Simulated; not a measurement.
# What LDA and CCSD(T) cost for GaNH6O3

GaNH6O3 (SMILES [NH3+][Ga-]([OH])([OH])[OH]) has 11 atoms, and is taken here as neutral and with spin multiplicity 1. A run at the CCSD(T)/def2-TZVPP level (256 basis functions) took 3.0 min, on 4 threads of an Intel Xeon Platinum 8488C (Sapphire Rapids). Every run below took under five minutes.

Neighbour distances: Ga–O 1.81 Å, Ga–N 2.08 Å, O–H 0.96 Å, N–H 1.01 Å. Single points, run with an electronic-structure code. Hardware for each run: 4 threads of an Intel Xeon Platinum 8488C (Sapphire Rapids).

| Method | Basis | Energy (hartree) | Correlation energy (hartree) | HOMO–LUMO gap (eV) | Dipole (D) | Wall time | Notes |
| --- | --- | --- | --- | --- | --- | --- | --- |
| LDA | def2-TZVPP (256 functions) | −2204.03846 | – | 5.28 | – | 1.1 s |  |
| BLYP-D4 | def2-TZVPP (256 functions) | −2209.17758 | – | 5.06 | – | 1.6 s |  |
| B97M-V | def2-TZVPP (256 functions) | −2208.69919 | – | 5.81 | – | 6.0 s |  |
| r²SCAN-D4 | def2-TZVPP (256 functions) | −2209.00683 | – | 6.19 | 3.50 | 3.0 s | also forces |
| BHLYP-D4 | def2-TZVPP (256 functions) | −2208.99094 | – | 10.06 | – | 3.0 s |  |
| HSE06-D4 | def2-TZVPP (256 functions) | −2208.58527 | – | 6.99 | – | 3.1 s |  |
| PBE0-D4 | def2-TZVPP (256 functions) | −2208.59918 | – | 7.77 | – | 3.6 s |  |
| B2PLYP | def2-TZVPP (256 functions) | −2208.60626 | – | – | – | 4.6 s | 13 frozen orbitals |
| MP2 | def2-QZVPP (497 functions) | −2207.62011 | −1.51903 | – | – | 20 s | 13 frozen orbitals |
| RPA@PBE | def2-TZVPP (256 functions) | −2207.78589 | −1.81735 | – | – | 6.0 s | 13 frozen orbitals |
| CCSD(T) | def2-TZVPP (256 functions) | −2207.29224 | −1.24564 | – | – | 3.0 min | 13 frozen orbitals |

On like hardware and at like settings, B2PLYP/def2-TZVPP took about 4.1 times as long as LDA/def2-TZVPP, RPA@PBE/def2-TZVPP about 5.5 times and CCSD(T)/def2-TZVPP about 160 times. No ratio to LDA/def2-TZVPP is drawn for r²SCAN-D4/def2-TZVPP or MP2/def2-QZVPP, since the runs differ in settings.

The CCSD(T)/def2-TZVPP run was launched with `dft run in.yaml --threads 4 --pin off --events-out ev --progress --plain --max-ram 10444MiB`.

Times are wall-clock times, each measured once on a shared host, where other jobs can slow it. The program was a development build of December 2026, and later builds may differ in speed. Unless noted, its times include a search for a lower state from other starts. The results hold for the settings shown, and need not be converged.
